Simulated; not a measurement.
# C3H4F3: results and run times by method

C3H4F3 (SMILES FCC[C+](F)F) has 10 atoms, and is taken here with a charge of +1 and with spin multiplicity 1. A run at the CCSD(T)/def2-SVP level (104 basis functions) finished in 13 s, on 2 threads of an Intel Xeon Platinum 8488C (Sapphire Rapids). Every run below took under a minute.

Neighbour distances: C–F 1.25 to 1.35 Å, C–C 1.44 to 1.59 Å, C–H 1.10 Å. Single points, run with an electronic-structure code. Each one ran with 2 threads of an Intel Xeon Platinum 8488C (Sapphire Rapids).

| Method | Basis | Energy (hartree) | Correlation energy (hartree) | HOMO–LUMO gap (eV) | Wall time | Notes |
| --- | --- | --- | --- | --- | --- | --- |
| PBE0 | def2-SVPD (161 functions) | −415.19151 | – | 6.00 | 3.9 s | also forces |
| MP2 | def2-TZVPP (242 functions) | −415.31170 | −1.21123 | – | 6.3 s | 6 frozen orbitals |
| CCSD(T) | def2-SVP (104 functions) | −414.58871 | −1.00122 | – | 13 s | 6 frozen orbitals |

No ratio to PBE0/def2-SVPD is drawn for MP2/def2-TZVPP or CCSD(T)/def2-SVP, since the runs differ in settings.

Another geometry was used too. Neighbour distances: C–F 1.27 to 1.34 Å, C–C 1.42 to 1.60 Å, C–H 1.10 Å. Single point, computed with an electronic-structure code. Settings: def2-SVP (104 functions); no search from other starts. r²SCAN-D4 took 1.5 s on 2 threads of an Intel Xeon Platinum 8488C (Sapphire Rapids). Result: energy −415.38994 hartree, HOMO–LUMO gap 3.59 eV.

The CCSD(T)/def2-SVP run was launched with `dft run input.yaml --threads 2 --pin off --max-ram 4350MiB --events-out events.jsonl --progress --plain --runs-dir runs`.

Times are wall-clock times, each measured once on a shared host, where other jobs can slow it. The times of the program are those of a development build of December 2026. Unless noted, its times include a search for a lower state from other starts. Results belong to these settings; their convergence is not shown here.
